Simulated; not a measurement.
# What PBEsol and ωB97X-V cost for CH6BClOSi

CH6BClOSi has 11 atoms, and is taken here with a charge of +1 and with spin multiplicity 2. A run at the ωB97X-V/def2-TZVPP level (261 basis functions) finished in 25 s, on 4 threads of an Intel Xeon Platinum 8175M (Skylake).

Neighbour distances include: B–Cl 1.77 Å, Si–C 1.89 Å, C–O 1.43 Å, B–O 1.33 Å. Single points with forces, run with an electronic-structure code. Hardware for each run: 4 threads of an Intel Xeon Platinum 8175M (Skylake).
- PBEsol-D4 (pcseg-2, 242 functions; restricted open-shell): 51 s; energy −888.96441 hartree
- ωB97X-V (def2-TZVPP, 261 functions; unrestricted): 25 s; energy −891.07988 hartree

No cost ratio is given, since the runs differ in settings.

The ωB97X-V/def2-TZVPP run was launched with `dft run in.yaml --threads 4 --pin off --events-out ev --progress --plain --max-ram 10444MiB`.

Each time is the wall time of a single run on a host shared with other jobs, which makes it rough. The program was a development build of December 2026, and later builds may differ in speed. Unless noted, its times include a search for a lower state from other starts. Results belong to these settings; their convergence is not shown here.
